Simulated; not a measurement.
# Hf18H2SO36: results and run times by method

The system is a slab of composition Hf18H2SO36. A run at the HSE06-D3(BJ) level (57 atoms, 1×1×1 k mesh) finished in 12 s, on one NVIDIA H100 GPU and 4 threads of an AMD EPYC 7R13 (Zen 3). Every run below took under a minute.

Cell: 57 atoms, edges of 10.776, 10.776 and 19.899 Å, angles of 90°, 90° and 60°. Single points, run with an electronic-structure code. Settings: a 1×1×1 k mesh; no spin polarisation. Hardware for each run: one NVIDIA H100 GPU and 4 threads of an AMD EPYC 7R13 (Zen 3).
- PBE-D3(BJ) (plane waves to 420 eV with PAW; also forces): 2.5 s; gap 4.11 eV, largest force 0.521 eV/Å
- PBEsol (plane waves to 420 eV with PAW; also forces): 2.7 s; gap 3.97 eV, largest force 0.607 eV/Å
- r²SCAN+rVV10 (plane waves to 500 eV with PAW; also forces): 10 s; gap 4.55 eV, largest force 0.570 eV/Å
- HSE06-D3(BJ) (plane waves to 420 eV with PAW): 12 s; gap 5.62 eV

No ratio to PBE-D3(BJ) is drawn for r²SCAN+rVV10 or HSE06-D3(BJ), since the runs differ in settings. From PBE-D3(BJ) to HSE06-D3(BJ) the gap goes from 4.11 to 5.62 eV. The forces show that the atoms are well away from equilibrium.

Times are wall-clock times, each measured once on a host shared with other jobs, which makes it rough. Other jobs may have used the GPU too. The times of the program are those of a development build of December 2026. Gaps lie between the cell's highest filled and lowest empty level on the k mesh. Results belong to these settings; their convergence is not shown here.
